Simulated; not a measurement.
# The cost of calculations on CH4AlO

CH4AlO (SMILES [CH3][Al+][OH]) has 7 atoms, and is taken here with a charge of +1 and with spin multiplicity 3, which need not be its ground state. A run at the PBE0/def2-TZVPD level (156 basis functions) took 2.5 min, on 2 threads of an Arm Neoverse V1. Every run below took under five minutes.

Neighbour distances: Al–O 1.60 Å, Al–C 1.90 Å, O–H 0.95 Å, C–H 1.09 Å. Single point, run with an electronic-structure code. Settings: def2-TZVPD (156 functions); unrestricted. PBE0 took 2.5 min on 2 threads of an Arm Neoverse V1. Result: energy −357.53814 hartree.

Another geometry was used too. Neighbour distances: Al–O 1.61 Å, Al–C 1.96 Å, O–H 0.96 Å, C–H 1.10 Å. Single point, computed with an electronic-structure code. Settings: def2-SVP (66 functions); unrestricted; no search from other starts. r²SCAN-D4 took 12 s on 2 threads of an Arm Neoverse V1. Result: energy −357.48374 hartree.

The PBE0/def2-TZVPD run was launched with `dft run input.yaml --threads 2 --pin off --max-ram 4350MiB --events-out events.jsonl --progress --plain --runs-dir runs`.

Times are wall-clock times, each measured once on a host shared with other jobs, which makes it rough. The times of the program are those of a development build of December 2026. Unless noted, its times include a search for a lower state from other starts. The results hold for the settings shown, and need not be converged.
